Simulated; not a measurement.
# CaSn7O15: results and run times by method

The system is a supercell of composition CaSn7O15. A run at the HSE06 level (23 atoms, 1×1×1 shifted k mesh) took 11 s, on 8 threads of an Intel Xeon Platinum 8488C (Sapphire Rapids), building on an earlier run. Every run below took under a minute.

Cell: 23 atoms, edges of 6.827, 6.827 and 6.476 Å, angles of 90°, 13.12 Å³ per atom. Single points with forces, computed with an electronic-structure code. Settings: a 1×1×1 shifted k mesh; no spin polarisation. Each run used 8 threads of an Intel Xeon Platinum 8488C (Sapphire Rapids).

| Method | Basis | Gap (eV) | Largest force (eV/Å) | Wall time | Notes |
| --- | --- | --- | --- | --- | --- |
| PBE | PAW (an earlier set), 550 eV | 1.99 | 0.032 | 2.0 s |  |
| r²SCAN | PAW (an earlier set), 500 eV | 2.41 | 0.372 | 2.4 s |  |
| HSE06 | PAW (an earlier set), 420 eV | 3.55 | 0.607 | 11 s | started from an earlier run; also populations and analysis of states |

No ratio to PBE is drawn for r²SCAN or HSE06, since the runs differ in settings.

The HSE06 run was launched with `dft run input.yaml --threads 8 --pin off --max-ram 18841MiB --backend cpu --events-out ev --progress --plain --runs-dir out`.

Each time is the wall time of a single run on a host shared with other jobs, which makes it rough. The times of the program are those of a development build of December 2026. Gaps lie between the cell's highest filled and lowest empty level on the k mesh. The 1×1×1 mesh is coarse, and a denser one would cost more. The results hold for the settings shown, and need not be converged.
